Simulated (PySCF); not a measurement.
# C3ClN3O: results and run times by method

C3ClN3O (SMILES N#Cc1nc(Cl)no1) has 8 atoms, and is taken here as neutral and with spin multiplicity 1. An NMR calculation at the PBE0/pcSseg-1 level (143 basis functions) took 16 s in PySCF, on 1 thread of an Arm Neoverse V1.

Neighbour distances include: C–Cl 1.67 Å, N–O 1.34 Å, C–O 1.34 Å, C–N 1.14 to 1.36 Å. NMR calculations, run with PySCF 2.14.0 (with in-house routines). Settings: pcSseg-1 (143 functions); density fitting. Each one ran with 1 thread of an Arm Neoverse V1.

| Method | Mean C shielding (ppm) | HOMO–LUMO gap (eV) | Wall time | Notes |
| --- | --- | --- | --- | --- |
| PBE0 | 37.6 | 6.15 | 16 s | also field gradients |
| ωB97X-D | 36.2 | 9.73 | 17 s |  |

No cost ratio is given, since the runs differ in settings.

Times are wall-clock times, each measured once on a host shared with other jobs, which makes it rough. The results hold for the settings shown, and need not be converged.
